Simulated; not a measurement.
# What PBE and PBE0 cost for Li3N3H6

Li3N3H6 has 12 atoms, and is taken here with a charge of +1 and with spin multiplicity 2. A run at the PBE0-D4/def2-TZVP level (171 basis functions) needed 5.5 s, on 4 threads of an Intel Xeon at 2.5 GHz, building on an earlier run. Every run below took under ten seconds.

Neighbour distances: Li–N 1.92 Å, Li–Li 2.88 Å, N–H 1.03 Å. Single points, run with an electronic-structure code. Settings: def2-TZVP (171 functions); unrestricted; no search from other starts; started from an earlier run. Hardware for each run: 4 threads of an Intel Xeon at 2.5 GHz.

| Method | Energy (hartree) | Wall time |
| --- | --- | --- |
| PBE-D4 | −190.13423 | 4.0 s |
| r²SCAN-D4 | −190.28793 | 7.0 s |
| PBE0-D4 | −190.13234 | 5.5 s |

No ratio to PBE-D4 is drawn for r²SCAN-D4 or PBE0-D4, because of a start from an earlier run.

The PBE0-D4 run was launched with `dft run in.yaml --threads 4 --pin off --events-out ev --progress --plain --max-ram 3916MiB`.

Each time is the wall time of a single run on a shared host, where other jobs can slow it. The times of the program are those of a development build of December 2026. Results belong to these settings; their convergence is not shown here.
